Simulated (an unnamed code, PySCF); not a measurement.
# What PBE and CCSD(T) cost for CH8N2Si

CH8N2Si (SMILES NC[SiH2]N) has 12 atoms, and is taken here as neutral and with spin multiplicity 1. A run at the CCSD(T)/def2-TZVPP level (247 basis functions) needed 80 s in the unnamed code, on 4 threads of an Arm Neoverse V2.

Neighbour distances include: Si–N 1.72 Å, Si–C 1.88 Å, C–N 1.46 Å, Si–H 1.49 to 1.50 Å. Single points, run with the unnamed code. Hardware for each run: 4 threads of an Arm Neoverse V2.

| Method | Basis | Energy (hartree) | Correlation energy (hartree) | HOMO–LUMO gap (eV) | Dipole (D) | Wall time | Notes |
| --- | --- | --- | --- | --- | --- | --- | --- |
| PBE-D4 | def2-TZVPP (247 functions) | −441.66959 | – | 5.31 | 1.10 | 1.9 s | also forces |
| r²SCAN-D4 | def2-TZVPP (247 functions) | −441.89651 | – | 6.17 | 1.10 | 3.2 s | also forces |
| B3LYP-D4 | def2-TZVPP (247 functions) | −442.05382 | – | 7.06 | 1.07 | 3.1 s | also forces |
| PBE0-D4 | def2-TZVPP (247 functions) | −441.71541 | – | 7.58 | – | 1.9 s |  |
| ωB97X-V | def2-TZVPP (247 functions) | −441.91971 | – | 11.95 | – | 5.5 s |  |
| B2PLYP | def2-TZVPP (247 functions) | −441.76166 | – | – | – | 3.6 s | 8 frozen orbitals |
| MP2 | def2-QZVPP (481 functions) | −441.25912 | −0.78814 | – | – | 16 s | 8 frozen orbitals |
| CCSD(T) | def2-TZVPP (247 functions) | −441.26298 | −0.80897 | – | – | 80 s | 8 frozen orbitals |

On like hardware and at like settings, r²SCAN-D4/def2-TZVPP took about 1.7 times as long as PBE-D4/def2-TZVPP, and B3LYP-D4/def2-TZVPP about 1.7 times. No ratio to PBE-D4/def2-TZVPP is drawn for the other higher levels, since the runs differ in settings.

Another geometry was used too. Neighbour distances include: Si–N 1.73 Å, Si–C 1.91 Å, C–N 1.46 Å, Si–H 1.46 to 1.47 Å. TDDFT calculations with polarisability, computed with PySCF 2.14.0 (with in-house routines). Settings: def2-SVPD (148 functions); density fitting. Hardware for each run: 1 thread of an AMD EPYC 9R14 (Zen 4).

| Method | Lowest singlet excitation (eV) | HOMO–LUMO gap (eV) | Notes |
| --- | --- | --- | --- |
| LDA | 5.05 | 4.98 | 1 singlet and 2 triplets; continuum solvent, water |
| PBE0 | 5.64 | 6.74 | 1 singlet |

The CCSD(T)/def2-TZVPP run was launched with `dft run in.yaml --threads 4 --pin off --events-out ev --progress --plain --max-ram 10444MiB`.

Times are wall-clock times, each measured once on a shared host, where other jobs can slow it. The times of the unnamed code are those of a development build of December 2026. Unless noted, its times include a search for a lower state from other starts. Results belong to these settings; their convergence is not shown here.
